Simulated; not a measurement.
# Cu3H3 at 10 levels of theory: results, times and hardware

Cu3H3 has 6 atoms, and is taken here as neutral and with spin multiplicity 3, which need not be its ground state. A run at the CCSD(T)/def2-TZVP level (153 basis functions) finished in 39 s, on 4 threads of an Intel Xeon 6975P-C (Granite Rapids), building on an earlier run.

Neighbour distances: Cu–Cu 2.39 Å, Cu–H 1.52 to 1.66 Å. Single points, run with an electronic-structure code. Settings: unrestricted; no search from other starts. Hardware for each run: 4 threads of an Intel Xeon 6975P-C (Granite Rapids).

| Method | Basis | Energy (hartree) | Correlation energy (hartree) | Wall time | Notes |
| --- | --- | --- | --- | --- | --- |
| PBE-D4 | def2-TZVP (153 functions) | −4922.60518 | – | 1.4 s | started from an earlier run |
| B97M-V | def2-TZVP (153 functions) | −4922.31082 | – | 6.0 s | started from an earlier run |
| r²SCAN-D4 | def2-TZVP (153 functions) | −4923.29428 | – | 3.7 s | started from an earlier run |
| HF | STO-3G (57 functions) | −4863.04712 | – | 2.6 s |  |
| HSE06-D4 | def2-TZVP (153 functions) | −4922.55875 | – | 3.2 s | started from an earlier run |
| PBE0-D4 | def2-TZVP (153 functions) | −4922.56829 | – | 3.4 s | started from an earlier run |
| r²SCANh-D4 | def2-TZVP (153 functions) | −4923.21693 | – | 4.4 s | started from an earlier run |
| PBE-QIDH | def2-TZVP (153 functions) | −4921.66830 | – | 8.0 s | 27 frozen orbitals; started from an earlier run |
| RPA@PBE | def2-TZVP (153 functions) | −4920.00975 | −1.76445 | 3.9 s | 27 frozen orbitals; started from an earlier run |
| CCSD(T) | def2-TZVP (153 functions) | −4919.65818 | −1.21329 | 39 s | 27 frozen orbitals; started from an earlier run |

No ratio to PBE-D4/def2-TZVP is drawn for the higher levels, because of different settings or a start from an earlier run. ⟨S²⟩ of the unrestricted determinant reaches 5.09, against 2.00 for a pure spin state. The T1 diagnostic reaches 0.082, so coupled cluster is less dependable here than usual.

The CCSD(T)/def2-TZVP run was launched with `dft run in.yaml --threads 4 --pin off --events-out ev --progress --plain --max-ram 3916MiB`.

Times are wall-clock times, each measured once on a shared host, where other jobs can slow it. The times of the program are those of a development build of December 2026. The results hold for the settings shown, and need not be converged.
